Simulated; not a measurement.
# What PBE and MP2 cost for Ti4S4

Ti4S4 has 8 atoms, and is taken here with a charge of −1 and with spin multiplicity 2. A run at the MP2/def2-SVPD level (244 basis functions) took 1.8 min, on 4 threads of an Arm Neoverse V2, building on an earlier run.

Neighbour distances: Ti–Ti 2.32 to 2.95 Å, Ti–S 2.39 to 2.47 Å. Single points, computed with an electronic-structure code. Settings: unrestricted; no search from other starts. Each one ran with 4 threads of an Arm Neoverse V2.

| Method | Basis | Energy (hartree) | Correlation energy (hartree) | Wall time | Notes |
| --- | --- | --- | --- | --- | --- |
| PBE-D4 | def2-SVPD (244 functions) | −4988.67762 | – | 86 s | started from an earlier run |
| r²SCAN-D4 | def2-SVP (196 functions) | −4989.93740 | – | 5.2 min | started from an earlier run; also forces |
| HF | STO-3G (108 functions) | −4932.02079 | – | 13 s |  |
| PBE0-D4 | def2-SVPD (244 functions) | −4988.79421 | – | 1.9 min | started from an earlier run |
| MP2 | def2-SVPD (244 functions) | −4984.79412 | −1.51517 | 1.8 min | 40 frozen orbitals; started from an earlier run |

No ratio to PBE-D4/def2-SVPD is drawn for r²SCAN-D4/def2-SVP, PBE0-D4/def2-SVPD or MP2/def2-SVPD, because of different settings or a start from an earlier run. The highest filled level lies above zero in at least one run, where the extra charge is then held only by the finite basis. ⟨S²⟩ of the unrestricted determinant reaches 4.25, against 0.75 for a pure spin state.

The MP2/def2-SVPD run was launched with `dft run in.yaml --threads 4 --pin off --events-out ev --progress --plain --max-ram 6963MiB`.

Each time is the wall time of a single run on a host shared with other jobs, which makes it rough. The times of the program are those of a development build of December 2026. The results hold for the settings shown, and need not be converged.
